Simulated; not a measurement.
# How long does r²SCAN take for C2H2NSi?

C2H2NSi (SMILES C#C[N+]#[SiH]) has 6 atoms, and is taken here with a charge of +1 and with spin multiplicity 1. A run at the r²SCAN-D4/def2-SVP level (70 basis functions) needed 2.7 s, on 2 threads of an AMD EPYC (Zen 3). Every run below took under ten seconds.

Neighbour distances include: Si–N 1.59 Å, C–N 1.32 Å, C–C 1.20 Å, Si–H 1.43 Å. Single points, run with an electronic-structure code. Each run used 2 threads of an AMD EPYC (Zen 3).
- r²SCAN-D4 (def2-SVP, 70 functions; no search from other starts): 2.7 s; energy −420.90690 hartree
- HF (STO-3G, 26 functions): 0.61 s; energy −414.90176 hartree

No ratio is drawn from the two times, since the runs differ in settings.

The r²SCAN-D4/def2-SVP run was launched with `dft run input.yaml --threads 2 --pin off --max-ram 4350MiB --events-out events.jsonl --progress --plain --runs-dir runs`.

Each time is the wall time of a single run on a shared host, where other jobs can slow it. The program was a development build of December 2026, and later builds may differ in speed. Unless noted, its times include a search for a lower state from other starts. Results belong to these settings; their convergence is not shown here.
